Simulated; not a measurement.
# RuSe2 at 2 levels of theory: results, times and hardware

The system is a crystal of composition RuSe2. A relaxation of cell and atoms at the r²SCAN+rVV10 level (3 atoms, 12×12×4 k mesh) needed 62 s, on 2 threads of an Arm Neoverse V2.

Starting cell: 3 atoms, space group P-6m2, edges of 3.393, 3.393 and 6.555 Å, angles of 90°, 90° and 120°, 21.78 Å³ per atom. Relaxation of cell and atoms, computed with an electronic-structure code. Settings: plane waves to 500 eV with PAW; a 12×12×4 k mesh; no spin polarisation. r²SCAN+rVV10 took 62 s on 2 threads of an Arm Neoverse V2. Result: relaxed volume 22.45 Å³/atom, no gap.

Starting cell: 6 atoms, space group P1, edges of 3.428, 6.852 and 6.591 Å, angles of 89.3°, 89.3° and 119.9°, 22.36 Å³ per atom. Relaxation of cell and atoms, computed with an electronic-structure code. Further output: fields on a grid. Settings: plane waves to 420 eV with PAW; a 6×6×4 k mesh; no spin polarisation. PBEsol took 14 min on 2 threads of an Arm Neoverse V2. Result: relaxed volume 19.53 Å³/atom, no gap.

The r²SCAN+rVV10 run was launched with `dft run input.yaml --threads 2 --pin off --max-ram 2211MiB --backend cpu --events-out ev --progress --plain --runs-dir out`.

Each time is the wall time of a single run on a shared host, where other jobs can slow it. The times of the program are those of a development build of December 2026. Results belong to these settings; their convergence is not shown here.
